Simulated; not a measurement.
# GaAlSiH3O: results and run times by method

GaAlSiH3O (SMILES [SiH3][Al][O][Ga]) has 7 atoms, and is taken here as neutral and with spin multiplicity 2. A run at the CCSD(T)/def2-SVP level (97 basis functions) took 12 s, on 2 threads of an Intel Xeon 6975P-C (Granite Rapids). Every run below took under a minute.

Neighbour distances: Ga–O 1.81 Å, Al–Si 2.50 Å, Al–O 1.71 Å, Si–H 1.50 Å. Single points, run with an electronic-structure code. Settings: unrestricted. Hardware for each run: 2 threads of an Intel Xeon 6975P-C (Granite Rapids).

| Method | Basis | Energy (hartree) | Correlation energy (hartree) | Dipole (D) | Wall time | Notes |
| --- | --- | --- | --- | --- | --- | --- |
| PBE0 | def2-TZVPD (207 functions) | −2533.33338 | – | 1.29 | 9.3 s | also forces |
| MP2 | def2-TZVPP (205 functions) | −2531.44552 | −0.61621 | – | 13 s | 20 frozen orbitals |
| CCSD(T) | def2-SVP (97 functions) | −2530.86156 | −0.56508 | – | 12 s | 20 frozen orbitals |

No ratio to PBE0/def2-TZVPD is drawn for MP2/def2-TZVPP or CCSD(T)/def2-SVP, since the runs differ in settings.

Another geometry was used too. Neighbour distances: Ga–O 1.83 Å, Al–Si 2.47 Å, Al–O 1.68 Å, Si–H 1.48 Å. Single point, computed with an electronic-structure code. Settings: def2-SVP (97 functions); unrestricted; no search from other starts. r²SCAN-D4 took 2.0 s on 2 threads of an Intel Xeon 6975P-C (Granite Rapids). Result: energy −2533.27746 hartree.

The CCSD(T)/def2-SVP run was launched with `dft run input.yaml --threads 2 --pin off --max-ram 4350MiB --events-out events.jsonl --progress --plain --runs-dir runs`.

Each time is the wall time of a single run on a host shared with other jobs, which makes it rough. The times of the program are those of a development build of December 2026. Unless noted, its times include a search for a lower state from other starts. Results belong to these settings; their convergence is not shown here.
